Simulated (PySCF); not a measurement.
# The cost of calculations on C11H12Se

C11H12Se (SMILES Cc1cc2[se]ccc2c(C)c1C) has 24 atoms, and is taken here as neutral and with spin multiplicity 1. An NMR calculation at the PBE0/pcSseg-1 level (288 basis functions) took 43 s in PySCF, on 2 threads of an Intel Xeon 6975P-C (Granite Rapids). Every run below took under a minute.

Neighbour distances: C–Se 1.87 to 1.88 Å, C–C 1.36 to 1.50 Å, C–H 1.09 to 1.10 Å. NMR calculations, computed with PySCF 2.14.0 (with in-house routines). Settings: pcSseg-1 (288 functions); density fitting. Hardware for each run: 2 threads of an Intel Xeon 6975P-C (Granite Rapids).

| Method | Mean C shielding (ppm) | Mean H shielding (ppm) | HOMO–LUMO gap (eV) | Wall time | Notes |
| --- | --- | --- | --- | --- | --- |
| PBE0 | 79.1 | 27.56 | 5.26 | 43 s | also field gradients |
| ωB97X-D | 78.2 | 27.69 | 8.56 | 53 s |  |

No ratio is drawn from the two times, since the runs differ in settings.

Times are wall-clock times, each measured once on a host shared with other jobs, which makes it rough. The results hold for the settings shown, and need not be converged.
